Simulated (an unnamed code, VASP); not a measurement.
# The cost of calculations on Si18N23HSe

The system is a supercell of composition Si18N23HSe. A run at the HSE06 level (43 atoms, 1×1×1 shifted k mesh) needed 10 s in the unnamed code, on one NVIDIA H100 GPU and 2 threads of an AMD EPYC 7R13 (Zen 3).

Cell: 43 atoms, edges of 7.625, 7.625 and 8.731 Å, angles of 90°, 90° and 120°, 10.22 Å³ per atom. Single point with forces, populations, fields on a grid and analysis of states, computed with the unnamed code. Settings: plane waves to 420 eV with PAW; a 1×1×1 shifted k mesh; no spin polarisation; symmetry off. HSE06 took 10 s on one NVIDIA H100 GPU and 2 threads of an AMD EPYC 7R13 (Zen 3). Result: gap 5.13 eV, largest force 0.350 eV/Å.

The cell is the same as above. Single point with forces and stress, run with VASP 6.6.1. Settings: plane waves to 520 eV with PAW (H, N, Se, Si); a 1×1×1 shifted k mesh; no spin polarisation; symmetry off. PBEsol result: gap 3.62 eV, pressure 6.9 GPa, largest force 0.193 eV/Å.

The HSE06 run was launched with `dft run in.yaml --threads 2 --pin off --max-ram 20900MiB --runs-dir r --events-out ev --progress --plain --backend cuda --devices 0, --max-vram 18GiB`.

Each time is the wall time of a single run on a shared host, where other jobs can slow it. Other jobs may have used the GPU too. The times of the unnamed code are those of a development build of December 2026. Gaps lie between the cell's highest filled and lowest empty level on the k mesh. The 1×1×1 mesh is coarse, and a denser one would cost more. The results hold for the settings shown, and need not be converged.
